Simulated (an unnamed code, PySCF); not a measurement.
# CH9NSSi2 at 3 levels of theory: results, times and hardware

CH9NSSi2 (SMILES CS[SiH2]N[SiH3]) has 14 atoms, and is taken here as neutral and with spin multiplicity 1. An NMR calculation at the PBE0/pcSseg-1 level (151 basis functions) finished in PySCF, on 1 thread of an Arm Neoverse V1.

Neighbour distances include: Si–S 2.14 Å, C–S 1.82 Å, Si–N 1.72 to 1.74 Å, Si–H 1.46 to 1.47 Å. Single points, run with the unnamed code. Hardware for each run: 2 threads of an AMD EPYC 7R43 (Zen 3).
- r²SCAN-D4 (def2-SVP, 127 functions; no search from other starts): 2.5 s; energy −1074.99129 hartree
- HF (STO-3G, 46 functions): 0.26 s; energy −1060.83283 hartree

No cost ratio is given, since the runs differ in settings.

Another geometry was used too. Neighbour distances include: Si–S 2.14 Å, C–S 1.82 Å, Si–N 1.71 to 1.73 Å, Si–H 1.46 to 1.47 Å. NMR calculation with field gradients and fields on a grid, run with PySCF 2.14.0 (with in-house routines). Settings: pcSseg-1 (151 functions); density fitting; PBE0. Result: mean C shielding 175.9 ppm, mean H shielding 28.36 ppm, HOMO–LUMO gap 6.56 eV.

The r²SCAN-D4/def2-SVP run was launched with `dft run input.yaml --threads 2 --pin off --max-ram 4350MiB --events-out events.jsonl --progress --plain --runs-dir runs`.

Each time is the wall time of a single run on a host shared with other jobs, which makes it rough. The times of the unnamed code are those of a development build of December 2026. Unless noted, its times include a search for a lower state from other starts. Results belong to these settings; their convergence is not shown here.
